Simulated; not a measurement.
# What LDA and CCSD(T) cost for C2H5AlFNS

C2H5AlFNS (SMILES CS[C]1(F)[NH][AlH]1) has 11 atoms, and is taken here as neutral and with spin multiplicity 1. A run at the CCSD(T)/def2-TZVPP level (278 basis functions) needed 2.4 min, on 4 threads of an Intel Xeon Platinum 8375C (Ice Lake). Every run below took under five minutes.

Neighbour distances include: C–S 1.78 to 1.80 Å, Al–N 1.74 Å, Al–C 1.93 Å, C–F 1.40 Å. Single points, computed with an electronic-structure code. Each one ran with 4 threads of an Intel Xeon Platinum 8375C (Ice Lake).

| Method | Basis | Energy (hartree) | Correlation energy (hartree) | HOMO–LUMO gap (eV) | Dipole (D) | Wall time | Notes |
| --- | --- | --- | --- | --- | --- | --- | --- |
| LDA | def2-TZVPP (278 functions) | −870.29685 | – | 3.06 | – | 1.4 s |  |
| BLYP-D4 | def2-TZVPP (278 functions) | −874.47871 | – | 3.12 | – | 2.1 s |  |
| B97M-V | def2-TZVPP (278 functions) | −874.31487 | – | 3.60 | – | 7.5 s |  |
| r²SCAN-D4 | def2-TZVPP (278 functions) | −874.34750 | – | 3.69 | 2.49 | 4.2 s | also forces |
| HSE06-D4 | def2-TZVPP (278 functions) | −873.99288 | – | 4.34 | – | 3.5 s |  |
| PBE0-D4 | def2-TZVPP (278 functions) | −874.01790 | – | 5.10 | – | 3.1 s |  |
| r²SCANh-D4 | def2-TZVPP (278 functions) | −874.33011 | – | 4.39 | – | 4.8 s |  |
| B2PLYP | def2-TZVPP (278 functions) | −874.10345 | – | – | – | 5.5 s | 14 frozen orbitals |
| MP2 | def2-QZVPP (518 functions) | −873.20183 | −1.12864 | – | – | 21 s | 14 frozen orbitals |
| RPA@PBE | def2-TZVPP (278 functions) | −873.64974 | −1.68298 | – | – | 10 s | 14 frozen orbitals |
| CCSD(T) | def2-TZVPP (278 functions) | −873.17475 | −1.13071 | – | – | 2.4 min | 14 frozen orbitals |

At the same numerical settings on the same kind of machine, B2PLYP/def2-TZVPP took about 3.9 times as long as LDA/def2-TZVPP, RPA@PBE/def2-TZVPP about 7.2 times and CCSD(T)/def2-TZVPP about 100 times. No ratio to LDA/def2-TZVPP is drawn for r²SCAN-D4/def2-TZVPP or MP2/def2-QZVPP, since the runs differ in settings.

The CCSD(T)/def2-TZVPP run was launched with `dft run in.yaml --threads 4 --pin off --events-out ev --progress --plain --max-ram 10444MiB`.

Times are wall-clock times, each measured once on a shared host, where other jobs can slow it. The times of the program are those of a development build of December 2026. Unless noted, its times include a search for a lower state from other starts. Results belong to these settings; their convergence is not shown here.
